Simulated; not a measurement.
AlH3BrF at 2 levels of theory: results, times and hardware

AlH3BrF has 6 atoms, and is taken here as neutral and with spin multiplicity 1. A geometry optimisation at the PBE0/def2-SVP level (79 basis functions) needed 23 s, on 1 thread of an Arm Neoverse V2.

Neighbour distances at the start: Al–F 1.69 Å, Br–H 1.50 Å, Al–H 1.57 Å. No bond of normal length joins AlH2F and HBr, which come within 2.12 Å. Geometry optimisation, computed with an electronic-structure code. Settings: def2-SVP (79 functions). PBE0 took 23 s on 1 thread of an Arm Neoverse V2. Result: energy −2917.31056 hartree, dipole 1.52 D.

Neighbour distances at the start: Al–F 1.70 Å, Br–H 1.51 Å, Al–H 1.58 Å. No bond of normal length joins AlH2F and HBr, which come within 2.12 Å. Geometry optimisation, run with an electronic-structure code. Settings: def2-SVP (79 functions). PBE-D4 took 8.5 s on 1 thread of an AMD EPYC 9B45 (Zen 5). Result: energy −2917.19790 hartree, dipole 0.66 D.

The PBE0 run was launched with:
    dft run input.yaml --threads 1 --pin off --max-ram 2048MiB --backend cpu --events-out ev --progress --plain --runs-dir out

Each time is the wall time of a single run on a host shared with other jobs, which makes it rough. The program was a development build of December 2026, and later builds may differ in speed. Unless noted, its times include a search for a lower state from other starts. The results hold for the settings shown, and need not be converged.
